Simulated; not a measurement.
# Timings for BN2H6OCl: HF and B3LYP

BN2H6OCl has 11 atoms, and is taken here as neutral and with spin multiplicity 1. A geometry optimisation at the B3LYP/def2-SVP level (104 basis functions) took 54 s, on 2 threads of an Intel Xeon 6975P-C (Granite Rapids). Every run below took under five minutes.

Neighbour distances at the start include: B–Cl 1.85 Å, B–O 1.36 Å, B–N 1.40 Å, O–H 0.96 Å. No bond of normal length joins BNH3OCl and NH3, which come within 2.57 Å. Geometry optimisation, run with an electronic-structure code. Settings: def2-SVP (104 functions). B3LYP took 54 s on 2 threads of an Intel Xeon 6975P-C (Granite Rapids). Result: energy −673.26722 hartree, dipole 1.96 D.

Neighbour distances at the start include: B–Cl 1.80 Å, B–O 1.38 Å, B–N 1.39 Å, O–H 0.95 Å. No bond of normal length joins BNH3OCl and NH3, which come within 2.22 Å. Geometry optimisation, computed with an electronic-structure code. Settings: 6-31G* (91 functions). HF took 1.9 min on 1 thread of an Arm Neoverse V1. Result: energy −671.57044 hartree, dipole 2.07 D.

The B3LYP/def2-SVP run was launched with `dft run input.yaml --threads 2 --pin off --max-ram 3072MiB --backend cpu --events-out ev --progress --plain --runs-dir out`.

Times are wall-clock times, each measured once on a host shared with other jobs, which makes it rough. The times of the program are those of a development build of December 2026. Unless noted, its times include a search for a lower state from other starts. Results belong to these settings; their convergence is not shown here.
